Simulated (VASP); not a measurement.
# The cost of calculations on Ca2MgNi3CF4

The system is an interface cell of composition Ca2MgNi3CF4. A run at the r²SCAN+U level (11 atoms, 5×5×2 shifted k mesh) finished in 7.6 min in VASP, with 4 MPI ranks on an Intel Xeon 6975P-C (Granite Rapids).

Cell: 11 atoms, edges of 3.821, 3.814 and 9.744 Å, angles of 85.1°, 85.2° and 89°. Single point with forces, stress and populations, computed with VASP 6.6.1. Settings: plane waves to 580 eV with PAW (C, Ca_sv, F, Mg, Ni); a 5×5×2 shifted k mesh; spin-polarised. r²SCAN+U (U = 2.99 eV on Ni) took 7.6 min with 4 MPI ranks on an Intel Xeon 6975P-C (Granite Rapids). Result: largest force 0.295 eV/Å, net moment 0.09 μB.

The time of r²SCAN+U includes a first step with PBE, which took 3.4 min.

Another structure of this composition: 11 atoms, edges of 3.814, 3.823 and 9.625 Å, angles of 85.2°, 85.2° and 89.3°. Single point with forces, stress, populations and fields on a grid, run with VASP 6.6.1. Settings: plane waves to 520 eV with PAW (C, Ca_sv, F, Mg, Ni); a 5×5×2 shifted k mesh; spin-polarised. PBE+U (U = 5.94 eV on Ni) took 13 min with 1 MPI rank on an Intel Xeon Platinum 8375C (Ice Lake). Result: largest force 0.566 eV/Å, net moment 2.09 μB.

The forces show that the atoms are well away from equilibrium. A busy host probably lengthened the run of PBE+U.

Each step of the r²SCAN+U run was launched with `mpirun -np 4 vasp_std > vasp.out`.

Each time is the wall time of a single run on a shared host, where other jobs can slow it. The results hold for the settings shown, and need not be converged.
